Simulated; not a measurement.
# The cost of calculations on Ga48O71Cl

The system is a supercell of composition Ga48O71Cl with a charge of −1 per cell. A run at the HSE06 level (120 atoms, 1×1×1 shifted k mesh) needed 98 s, on one NVIDIA H100 GPU and 4 threads of an AMD EPYC 7R13 (Zen 3). Every run below took under five minutes.

Cell: 120 atoms, edges of 12.277, 9.142 and 11.621 Å, angles of 90°, 103.7° and 90°, 10.56 Å³ per atom. Single points with forces, populations and analysis of states, run with an electronic-structure code. Settings: a 1×1×1 shifted k mesh; no spin polarisation; symmetry off. Each run used one NVIDIA H100 GPU and 4 threads of an AMD EPYC 7R13 (Zen 3).
- r²SCAN (plane waves to 500 eV with PAW): 8.9 s; gap 0.81 eV, largest force 0.149 eV/Å
- HSE06 (plane waves to 420 eV with PAW): 98 s; gap 0.95 eV, largest force 0.202 eV/Å

No cost ratio is given, since the runs differ in settings. At one k point in this cell, the results of HSE06 may be off.

The HSE06 run was launched with `dft run in.yaml --threads 4 --pin off --max-ram 42750MiB --runs-dir r --events-out ev --progress --plain --backend cuda --devices 0, --max-vram 37GiB`.

Each time is the wall time of a single run on a host shared with other jobs, which makes it rough. Other jobs may have used the GPU too. The times of the program are those of a development build of December 2026. Gaps lie between the cell's highest filled and lowest empty level on the k mesh. The results hold for the settings shown, and need not be converged.
